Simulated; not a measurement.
# CH8Al2SSi at 2 levels of theory: results, times and hardware

CH8Al2SSi has 13 atoms, and is taken here with a charge of +1 and with spin multiplicity 2. A run at the r²SCAN0/ANO-RCC-VTZP level (278 basis functions) took 61 s, on 4 threads of an Arm Neoverse V1.

Neighbour distances include: Al–S 2.18 to 2.20 Å, Al–Si 2.46 Å, Si–C 1.88 Å, Si–H 1.49 to 1.50 Å. Single point, run with an electronic-structure code. Settings: ANO-RCC-VTZP (278 functions); unrestricted. r²SCAN0 took 61 s on 4 threads of an Arm Neoverse V1. Result: energy −1217.70607 hartree.

Another geometry was used too. Neighbour distances include: Al–S 2.16 to 2.43 Å, Al–Si 2.79 Å, Si–C 1.99 Å, Si–H 1.06 to 1.49 Å. The geometry need not be a minimum. Single point with forces, computed with an electronic-structure code. Settings: STO-3G (49 functions); unrestricted. LDA took 1.6 s on 4 threads of an Arm Neoverse V1. Result: energy −1195.74886 hartree.

The r²SCAN0/ANO-RCC-VTZP run was launched with `dft run in.yaml --threads 4 --pin off --events-out ev --progress --plain --max-ram 10444MiB`.

Times are wall-clock times, each measured once on a shared host, where other jobs can slow it. The times of the program are those of a development build of December 2026. Unless noted, its times include a search for a lower state from other starts. The results hold for the settings shown, and need not be converged.
